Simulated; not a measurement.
The cost of calculations on Hf8HO16

The system is a supercell of composition Hf8HO16 with a charge of −1 per cell. A run at the HSE06 level (25 atoms, 1×1×1 shifted k mesh) finished in 22 s, on one NVIDIA H100 GPU and 2 threads of an AMD EPYC 7R13 (Zen 3), building on an earlier run. Every run below took under a minute.

Cell: 25 atoms, edges of 7.471, 6.784 and 7.336 Å, angles of 63.8°, 65.7° and 61.7°, 11.36 Å³ per atom. Single points with forces, computed with an electronic-structure code. Settings: a 1×1×1 shifted k mesh; no spin polarisation. Each run used one NVIDIA H100 GPU and 2 threads of an AMD EPYC 7R13 (Zen 3).

Method  Basis                         Gap (eV)  Largest force (eV/Å)  Wall time  Notes
PBE     PAW (an earlier set), 550 eV  3.66      0.010                 9.8 s
r²SCAN  PAW (an earlier set), 500 eV  4.08      0.131                 7.4 s
HSE06   PAW (an earlier set), 420 eV  5.07      0.207                 22 s       started from an earlier run; also populations and analysis of states

No ratio to PBE is drawn for r²SCAN or HSE06, since the runs differ in settings.

Each time is the wall time of a single run on a shared host, where other jobs can slow it. Other jobs may have used the GPU too. The times of the program are those of a development build of December 2026. Gaps lie between the cell's highest filled and lowest empty level on the k mesh. The 1×1×1 mesh is coarse, and a denser one would cost more. Results belong to these settings; their convergence is not shown here.
